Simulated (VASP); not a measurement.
# HF at 2 levels of theory: results, times and hardware

The system is a periodic cell of composition HF. A run at the r²SCAN level (2 atoms, 11×11×11 k mesh) needed 52 s in VASP, with 1 MPI rank on an Intel Xeon 6975P-C (Granite Rapids). Every run below took under five minutes.

Cell: 2 atoms, edges of 3.093, 3.212 and 3.093 Å, angles of 61.7°, 89.1° and 118.3°, 11.33 Å³ per atom. Single point with forces and stress, run with VASP 6.6.1. Settings: plane waves to 520 eV with PAW (F, H); an 11×11×11 k mesh; no spin polarisation. r²SCAN took 52 s with 1 MPI rank on an Intel Xeon 6975P-C (Granite Rapids). Result: gap 0.79 eV, pressure −23.4 GPa.

The time of r²SCAN includes a first step with PBE, which took 10 s.

Another cell: 2 atoms, space group Fmmm, edges of 3.194, 3.106 and 2.997 Å, angles of 63.1°, 60.1° and 56.8°, 10.45 Å³ per atom. Single point with forces and stress, computed with VASP 6.6.1. Settings: plane waves to 520 eV with PAW (F, H); a 14×14×14 k mesh; no spin polarisation. PBEsol took 80 s with 1 MPI rank on an Intel Xeon Platinum 8259CL (Cascade Lake). Result: gap 0.55 eV, pressure −24.4 GPa.

Each step of the r²SCAN run was launched with `mpirun -np 1 vasp_std > vasp.out`.

Each time is the wall time of a single run on a shared host, where other jobs can slow it. Gaps are read on the k mesh, which can miss the band edges. Results belong to these settings; their convergence is not shown here.
